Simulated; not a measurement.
# Timings for C4HFN2O: r²SCAN, CCSD(T) and more

C4HFN2O (SMILES N#Cc1ocnc1F) has 9 atoms, and is taken here as neutral and with spin multiplicity 1. A run at the CCSD(T)/def2-SVP level (117 basis functions) took 42 s, on 2 threads of an AMD EPYC 7R13 (Zen 3).

Neighbour distances include: C–F 1.31 Å, C–O 1.34 to 1.38 Å, C–N 1.17 to 1.35 Å, C–C 1.38 to 1.40 Å. Single points, computed with an electronic-structure code. Each one ran with 2 threads of an AMD EPYC 7R13 (Zen 3).

| Method | Basis | Energy (hartree) | Correlation energy (hartree) | Wall time | Notes |
| --- | --- | --- | --- | --- | --- |
| MP2 | def2-TZVPP (262 functions) | −436.83393 | −1.46146 | 20 s | 8 frozen orbitals |
| CCSD(T) | def2-SVP (117 functions) | −436.09619 | −1.23980 | 42 s | 8 frozen orbitals |

No ratio is drawn from the two times, since the runs differ in settings.

Another geometry was used too. Neighbour distances include: C–F 1.31 Å, C–O 1.33 to 1.36 Å, C–N 1.15 to 1.35 Å, C–C 1.38 to 1.40 Å. Single point, computed with an electronic-structure code. Settings: def2-SVP (117 functions); no search from other starts. r²SCAN-D4 took 1.7 s on 2 threads of an AMD EPYC 7R13 (Zen 3). Result: energy −436.99223 hartree.

The CCSD(T)/def2-SVP run was launched with `dft run input.yaml --threads 2 --pin off --max-ram 4350MiB --events-out events.jsonl --progress --plain --runs-dir runs`.

Each time is the wall time of a single run on a shared host, where other jobs can slow it. The times of the program are those of a development build of December 2026. Unless noted, its times include a search for a lower state from other starts. Results belong to these settings; their convergence is not shown here.
